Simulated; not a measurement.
# Timings for C4H9LiN2: ωB97M-V and PBE0

C4H9LiN2 has 16 atoms, and is taken here with a charge of +1 and with spin multiplicity 2. A run at the PBE0/def2-SVPD level (204 basis functions) needed 14 s, on 2 threads of an Arm Neoverse V2.

Neighbour distances include: C–N 1.33 to 1.43 Å, C–C 1.51 Å, Li–N 1.87 Å, Li–C 2.19 Å. Single point, run with an electronic-structure code. Settings: 6-31++G** (180 functions); restricted open-shell. ωB97M-V took 2.5 min on 4 threads of an Arm Neoverse V2. Result: energy −274.52853 hartree.

Another geometry was used too. Neighbour distances include: C–N 1.33 to 1.43 Å, C–C 1.51 Å, Li–N 1.88 Å, Li–C 2.20 Å. Single point, computed with an electronic-structure code. Settings: def2-SVPD (204 functions); unrestricted. PBE0 took 14 s on 2 threads of an Arm Neoverse V2. Result: energy −274.13563 hartree.

The PBE0/def2-SVPD run was launched with `dft run input.yaml --threads 2 --pin off --max-ram 6090MiB --events-out events.jsonl --progress --plain --runs-dir runs`.

Times are wall-clock times, each measured once on a host shared with other jobs, which makes it rough. The times of the program are those of a development build of December 2026. Unless noted, its times include a search for a lower state from other starts. The results hold for the settings shown, and need not be converged.
